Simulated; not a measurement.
# How long does HSE06 take for TiIn26P27?

The system is a supercell of composition TiIn26P27 with a charge of +1 per cell. A run at the HSE06 level (54 atoms, 1×1×1 shifted k mesh) finished in 25 s, on one NVIDIA H100 GPU and 2 threads of an AMD EPYC 7R13 (Zen 3), building on an earlier run. Every run below took under a minute.

Cell: 54 atoms, edges of 12.533 Å, angles of 60°, 25.78 Å³ per atom. Single points with forces, computed with an electronic-structure code. Settings: no spin polarisation. Each one ran with one NVIDIA H100 GPU and 2 threads of an AMD EPYC 7R13 (Zen 3).
- PBE (plane waves to 420 eV with PAW (an earlier set); 2×2×2 shifted mesh; started from an earlier run; also populations and analysis of states): 12 s; gap 0.83 eV, largest force 0.010 eV/Å
- r²SCAN (plane waves to 500 eV with PAW (an earlier set); 2×2×2 shifted mesh): 6.2 s; gap 1.06 eV, largest force 0.074 eV/Å
- HSE06 (plane waves to 420 eV with PAW (an earlier set); 1×1×1 shifted mesh; started from an earlier run; also populations and analysis of states): 25 s; largest force 0.168 eV/Å

No ratio to PBE is drawn for r²SCAN or HSE06, since the runs differ in settings. At one k point in this cell, the results of HSE06 may be off.

Each time is the wall time of a single run on a shared host, where other jobs can slow it. Other jobs may have used the GPU too. The times of the program are those of a development build of December 2026. Gaps lie between the cell's highest filled and lowest empty level on the k mesh. The results hold for the settings shown, and need not be converged.
